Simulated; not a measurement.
# The cost of calculations on C2H6BLi

C2H6BLi has 10 atoms, and is taken here as neutral and with spin multiplicity 1. A run at the r²SCAN-D4/def2-SVP level (81 basis functions) finished in 3.3 s, on 1 thread of an Intel Xeon at 2.5 GHz (Skylake/Cascade Lake). Every run below took under ten seconds.

Neighbour distances include: C–C 1.57 Å, B–C 1.60 Å, Li–C 2.10 Å, C–H 1.10 Å. Single points, computed with an electronic-structure code. Hardware for each run: 1 thread of an Intel Xeon at 2.5 GHz (Skylake/Cascade Lake).
- r²SCAN-D4 (def2-SVP, 81 functions; no search from other starts): 3.3 s; energy −111.99916 hartree
- HF (STO-3G, 26 functions): 0.41 s; energy −109.93099 hartree

No ratio is drawn from the two times, since the runs differ in settings.

The r²SCAN-D4/def2-SVP run was launched with `dft run input.yaml --threads 1 --pin off --max-ram 2610MiB --events-out events.jsonl --progress --plain --runs-dir runs`.

Times are wall-clock times, each measured once on a host shared with other jobs, which makes it rough. The times of the program are those of a development build of December 2026. Unless noted, its times include a search for a lower state from other starts. The results hold for the settings shown, and need not be converged.
